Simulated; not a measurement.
# The cost of calculations on CH2F3LiSi

CH2F3LiSi has 8 atoms, and is taken here as neutral and with spin multiplicity 1. A run at the r²SCAN-D4/def2-SVP level (93 basis functions) needed 3.6 s, on 1 thread of an Arm Neoverse V1. Every run below took under ten seconds.

Neighbour distances include: Si–F 1.63 Å, Si–C 1.94 Å, Li–Si 2.58 Å, C–F 1.41 Å. Single points, computed with an electronic-structure code. Each run used 1 thread of an Arm Neoverse V1.

| Method | Basis | Energy (hartree) | Wall time | Notes |
| --- | --- | --- | --- | --- |
| r²SCAN-D4 | def2-SVP (93 functions) | −635.40439 | 3.6 s | no search from other starts |
| HF | STO-3G (36 functions) | −625.66088 | 0.30 s |  |

No cost ratio is given, since the runs differ in settings.

The r²SCAN-D4/def2-SVP run was launched with `dft run input.yaml --threads 1 --pin off --max-ram 2610MiB --events-out events.jsonl --progress --plain --runs-dir runs`.

Each time is the wall time of a single run on a host shared with other jobs, which makes it rough. The times of the program are those of a development build of December 2026. Unless noted, its times include a search for a lower state from other starts. Results belong to these settings; their convergence is not shown here.
